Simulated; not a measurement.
# C4H12MoO4: results and run times by method

C4H12MoO4 has 21 atoms, and is taken here with a charge of +1 and with spin multiplicity 4, which need not be its ground state. A run at the PBE0-D4/def2-TZVP level (360 basis functions) finished in 2.2 min, on 4 threads of an Arm Neoverse V1. Every run below took under five minutes.

Neighbour distances: Mo–O 1.88 to 1.93 Å, C–O 1.40 to 1.41 Å, C–H 1.10 to 1.11 Å. Single points, computed with an electronic-structure code. Settings: def2-TZVP (360 functions); unrestricted; no search from other starts; core potential. Each one ran with 4 threads of an Arm Neoverse V1.

| Method | Energy (hartree) | Wall time | Notes |
| --- | --- | --- | --- |
| PBE-D4 | −528.20649 | 17 s | started from an earlier run |
| r²SCAN-D4 | −528.48736 | 38 s | started from an earlier run |
| PBE0-D4 | −528.14713 | 2.2 min |  |

No ratio to PBE-D4 is drawn for r²SCAN-D4 or PBE0-D4, because of different settings or a start from an earlier run.

The PBE0-D4 run was launched with `dft run in.yaml --threads 4 --pin off --events-out ev --progress --plain --max-ram 6963MiB`.

Times are wall-clock times, each measured once on a shared host, where other jobs can slow it. The program was a development build of December 2026, and later builds may differ in speed. Results belong to these settings; their convergence is not shown here.
